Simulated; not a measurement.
# The cost of calculations on C7H12O2

C7H12O2 has 21 atoms, and is taken here with a charge of +1 and with spin multiplicity 2. A run at the CCSD(T)/def2-TZVPP level (447 basis functions) took 8.9 min, on one NVIDIA H100 GPU and 5 threads of an AMD EPYC 7R13 (Zen 3).

Neighbour distances: C–O 1.21 Å, C–C 1.50 to 1.53 Å, C–H 1.09 Å. Single points, run with an electronic-structure code. Settings: unrestricted. Each run used one NVIDIA H100 GPU and 5 threads of an AMD EPYC 7R13 (Zen 3).

| Method | Basis | Energy (hartree) | Correlation energy (hartree) | Wall time | Notes |
| --- | --- | --- | --- | --- | --- |
| PBE-D4 | def2-TZVPP (447 functions) | −423.76018 | – | 18 s |  |
| r²SCAN-D4 | def2-TZVPP (447 functions) | −424.03480 | – | 20 s |  |
| B3LYP-D4 | def2-TZVPP (447 functions) | −424.29262 | – | 21 s |  |
| PBE0-D4 | def2-TZVPP (447 functions) | −423.77423 | – | 21 s |  |
| ωB97M-V | def2-TZVPP (447 functions) | −424.06336 | – | 30 s |  |
| B2PLYP | def2-TZVPP (447 functions) | −423.88955 | – | 22 s | 9 frozen orbitals |
| MP2 | def2-QZVPP (873 functions) | −423.35378 | −1.68257 | 56 s | 9 frozen orbitals |
| CCSD(T) | def2-TZVPP (447 functions) | −423.38021 | −1.72817 | 8.9 min | 9 frozen orbitals |

No ratio to PBE-D4/def2-TZVPP is drawn for the higher levels, because of different settings or searches for a lower state. A busy host probably lengthened several of these runs.

The CCSD(T)/def2-TZVPP run was launched with `dft run in.yaml --threads 5 --pin off --events-out ev --progress --plain --max-ram 66560MiB --backend cuda --devices 0, --max-vram 37GiB`.

Each time is the wall time of a single run on a host shared with other jobs, which makes it rough. Other jobs may have used the GPU too. The program was a development build of December 2026, and later builds may differ in speed. Unless noted, its times include a search for a lower state from other starts. The results hold for the settings shown, and need not be converged.
